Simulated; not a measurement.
# C2H11B2N: results and run times by method

C2H11B2N has 16 atoms, and is taken here as neutral and with spin multiplicity 1. A run at the CCSD(T)/def2-SVP level (125 basis functions) took 20 s, on 2 threads of an Arm Neoverse V1.

Neighbour distances include: C–C 1.54 Å, B–N 1.56 to 1.57 Å, B–C 1.60 Å, B–B 1.94 Å. Single points, run with an electronic-structure code. Each one ran with 2 threads of an Arm Neoverse V1.

| Method | Basis | Energy (hartree) | Correlation energy (hartree) | Wall time | Notes |
| --- | --- | --- | --- | --- | --- |
| MP2 | def2-TZVPP (309 functions) | −186.88346 | −0.82203 | 9.6 s | 5 frozen orbitals |
| CCSD(T) | def2-SVP (125 functions) | −186.62450 | −0.76517 | 20 s | 5 frozen orbitals |

No ratio is drawn from the two times, since the runs differ in settings.

Another geometry was used too. Neighbour distances include: C–C 1.53 Å, B–N 1.55 Å, B–C 1.61 Å, B–B 1.95 Å. Single point, computed with an electronic-structure code. Settings: def2-SVP (125 functions); no search from other starts. r²SCAN-D4 took 2.4 s on 2 threads of an Arm Neoverse V1. Result: energy −187.06874 hartree.

The CCSD(T)/def2-SVP run was launched with `dft run input.yaml --threads 2 --pin off --max-ram 4350MiB --events-out events.jsonl --progress --plain --runs-dir runs`.

Times are wall-clock times, each measured once on a host shared with other jobs, which makes it rough. The times of the program are those of a development build of December 2026. Unless noted, its times include a search for a lower state from other starts. Results belong to these settings; their convergence is not shown here.
